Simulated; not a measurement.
The cost of calculations on HfN2H5OF

HfN2H5OF (SMILES [NH2][Hf]([NH2])([OH])[F]) has 10 atoms, and is taken here as neutral and with spin multiplicity 1. A run at the CCSD(T)/def2-TZVPP level (250 basis functions) took 3.8 min, on 4 threads of an Arm Neoverse V2. Every run below took under five minutes.

Neighbour distances include: Hf–F 1.93 Å, Hf–O 1.93 Å, Hf–N 2.03 to 2.04 Å, O–H 0.95 Å. Single points, computed with an electronic-structure code. Settings: core potential. Each one ran with 4 threads of an Arm Neoverse V2.

Method     Basis                       Energy (hartree)  Correlation energy (hartree)  HOMO–LUMO gap (eV)  Dipole (D)  Wall time  Notes
BLYP-D4    def2-TZVPP (250 functions)  −335.92064        –                             4.82                –           1.9 s
revPBE-D4  def2-TZVPP (250 functions)  −335.94889        –                             4.97                –           1.8 s
B97M-V     def2-TZVPP (250 functions)  −335.90638        –                             5.37                –           8.0 s
r²SCAN-D4  def2-TZVPP (250 functions)  −335.86725        –                             5.73                2.44        4.0 s      also forces
HSE06-D4   def2-TZVPP (250 functions)  −335.64940        –                             6.32                –           2.5 s
PBE0-D4    def2-TZVPP (250 functions)  −335.66417        –                             7.08                –           2.4 s
ωB97X-V    def2-TZVPP (250 functions)  −335.85882        –                             11.17               –           7.5 s
B2PLYP     def2-TZVPP (250 functions)  −335.69332        –                             –                   –           4.6 s      4 frozen orbitals
MP2        def2-QZVPP (459 functions)  −335.36380        −1.37741                      –                   –           13 s       4 frozen orbitals
RPA@PBE    def2-TZVPP (250 functions)  −335.79644        −1.90024                      –                   –           5.5 s      4 frozen orbitals
CCSD(T)    def2-TZVPP (250 functions)  −335.28011        −1.30836                      –                   –           3.8 min    4 frozen orbitals

At the same numerical settings on the same kind of machine, B2PLYP/def2-TZVPP took about 2.5 times as long as BLYP-D4/def2-TZVPP, RPA@PBE/def2-TZVPP about 3.0 times and CCSD(T)/def2-TZVPP about 120 times. No ratio to BLYP-D4/def2-TZVPP is drawn for r²SCAN-D4/def2-TZVPP or MP2/def2-QZVPP, since the runs differ in settings.

The CCSD(T)/def2-TZVPP run was launched with:
    dft run in.yaml --threads 4 --pin off --events-out ev --progress --plain --max-ram 10444MiB

Each time is the wall time of a single run on a host shared with other jobs, which makes it rough. The times of the program are those of a development build of December 2026. Unless noted, its times include a search for a lower state from other starts. Results belong to these settings; their convergence is not shown here.
